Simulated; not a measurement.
# Timings for C4H5NO3S: HF and r²SCAN

C4H5NO3S (SMILES N#CC1CCOS1(=O)=O) has 14 atoms, and is taken here as neutral and with spin multiplicity 1. A run at the r²SCAN-D4/def2-SVP level (155 basis functions) finished in 2.0 s, on 4 threads of an Intel Xeon Platinum 8259CL (Cascade Lake). Every run below took under ten seconds.

Neighbour distances include: S–O 1.42 to 1.62 Å, C–S 1.85 Å, C–O 1.41 Å, C–N 1.14 Å. Single points, run with an electronic-structure code. Each run used 4 threads of an Intel Xeon Platinum 8259CL (Cascade Lake).

| Method | Basis | Energy (hartree) | Wall time | Notes |
| --- | --- | --- | --- | --- |
| r²SCAN-D4 | def2-SVP (155 functions) | −833.23974 | 2.0 s | no search from other starts |
| HF | STO-3G (54 functions) | −820.55262 | 0.38 s |  |

No cost ratio is given, since the runs differ in settings.

The r²SCAN-D4/def2-SVP run was launched with `dft run input.yaml --threads 4 --pin off --max-ram 7830MiB --events-out events.jsonl --progress --plain --runs-dir runs`.

Each time is the wall time of a single run on a shared host, where other jobs can slow it. The times of the program are those of a development build of December 2026. Unless noted, its times include a search for a lower state from other starts. The results hold for the settings shown, and need not be converged.
